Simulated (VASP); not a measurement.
# Timings for K3Au3Pb2: PBE, PBE0 and more

The system is a crystal of composition K3Au3Pb2. A run at the PBE0 level (8 atoms, 2×2×2 k mesh) finished in 34 min in VASP, with 1 MPI rank on an Intel Xeon.

Cell: 8 atoms, space group R-3m, edges of 6.410, 6.410 and 8.090 Å, angles of 66.7°, 90° and 60°, 32.00 Å³ per atom. Single points with forces and stress, computed with VASP 6.6.1. Settings: no spin polarisation.

| Method | Basis | k mesh | Gap (eV) | Pressure (GPa) | Largest force (eV/Å) | Wall time | Hardware | Notes |
| --- | --- | --- | --- | --- | --- | --- | --- | --- |
| PBE | PAW (Au, K_sv, Pb_d), 520 eV | 6×7×5 | none | 4.4 | 2.779 | 22 min | 1 MPI rank, Intel Xeon | symmetry off |
| revPBE | PAW (Au, K_sv, Pb_d), 520 eV | 4×4×4 | none | 5.6 | 2.910 | 2.3 min | 1 MPI rank, Intel Xeon Platinum 8488C (Sapphire Rapids) |  |
| PBE0 | PAW (Au, K_sv, Pb_d), 400 eV | 2×2×2 | none | 3.7 | 2.127 | 34 min | 1 MPI rank, Intel Xeon |  |

No ratio to PBE is drawn for PBE0, since the runs differ in settings. The forces show that the atoms are well away from equilibrium. The time of PBE0 includes a first step with PBE, which took 44 s.

Each step of the PBE0 run was launched with `mpirun -np 1 vasp_std > vasp.out`.

Each time is the wall time of a single run on a host shared with other jobs, which makes it rough. The 2×2×2 mesh is coarse, and a denser one would cost more. The results hold for the settings shown, and need not be converged.
